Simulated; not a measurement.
# How long does r²SCAN take for CBLiO?

CBLiO (SMILES [Li][O]C#B) has 4 atoms, and is taken here as neutral and with spin multiplicity 1. A run at the r²SCAN-D4/def2-SVP level (51 basis functions) took 1.3 s, on 1 thread of an Arm Neoverse V2. Every run below took under ten seconds.

Neighbour distances: C–O 1.31 Å, B–C 1.33 Å, Li–O 1.55 Å. Single points, computed with an electronic-structure code. Each run used 1 thread of an Arm Neoverse V2.
- r²SCAN-D4 (def2-SVP, 51 functions; no search from other starts): 1.3 s; energy −145.31536 hartree
- HF (STO-3G, 20 functions): 0.14 s; energy −142.69419 hartree

No ratio is drawn from the two times, since the runs differ in settings.

The r²SCAN-D4/def2-SVP run was launched with `dft run input.yaml --threads 1 --pin off --max-ram 2610MiB --events-out events.jsonl --progress --plain --runs-dir runs`.

Each time is the wall time of a single run on a shared host, where other jobs can slow it. The times of the program are those of a development build of December 2026. Unless noted, its times include a search for a lower state from other starts. The results hold for the settings shown, and need not be converged.
